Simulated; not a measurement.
# What LDA and r²SCAN cost for Ti16BN14

The system is a supercell of composition Ti16BN14. A run at the r²SCAN level (31 atoms, 3×3×3 k mesh) finished in 13 s, on 8 threads of an Intel Xeon Platinum 8488C (Sapphire Rapids). Every run below took under a minute.

Cell: 31 atoms, edges of 7.355 Å, angles of 109.5°, 9.88 Å³ per atom. Single points with forces, run with an electronic-structure code. Settings: a 3×3×3 k mesh; no spin polarisation. Each run used 8 threads of an Intel Xeon Platinum 8488C (Sapphire Rapids).
- LDA (plane waves to 420 eV with PAW (an earlier set)): 5.9 s; no gap, largest force 0.356 eV/Å
- PBEsol (plane waves to 420 eV with PAW (an earlier set)): 5.6 s; no gap, largest force 0.192 eV/Å
- r²SCAN (plane waves to 500 eV with PAW (an earlier set)): 13 s; no gap, largest force 0.177 eV/Å

No ratio to LDA is drawn for r²SCAN, since the runs differ in settings.

The r²SCAN run was launched with `dft run input.yaml --threads 8 --pin off --max-ram 18841MiB --backend cpu --events-out ev --progress --plain --runs-dir out`.

Times are wall-clock times, each measured once on a host shared with other jobs, which makes it rough. The times of the program are those of a development build of December 2026. The results hold for the settings shown, and need not be converged.
